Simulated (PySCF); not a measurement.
How long does HSE06 take for C5H9?

C5H9 (SMILES [CH2]CC(=C)C) has 14 atoms, and is taken here as neutral and with spin multiplicity 2. A run at the HSE06/def2-TZVP level (209 basis functions) finished in 19 s in PySCF, on 1 thread of an AMD EPYC 9R45 (Zen 5). Every run below took under a minute.

Neighbour distances: C–C 1.32 to 1.52 Å, C–H 1.07 to 1.09 Å. Single points, computed with PySCF 2.14.0 (with in-house routines). Settings: def2-TZVP (209 functions); unrestricted; density fitting. Hardware for each run: 1 thread of an AMD EPYC 9R45 (Zen 5).

Method  Energy (hartree)  Dipole (D)  Wall time
HSE06   −195.70481        0.43        19 s
M06-2X  −195.83153        0.41        28 s

No ratio is drawn from the two times, since the runs differ in settings.

Times are wall-clock times, each measured once on a shared host, where other jobs can slow it. Results belong to these settings; their convergence is not shown here.
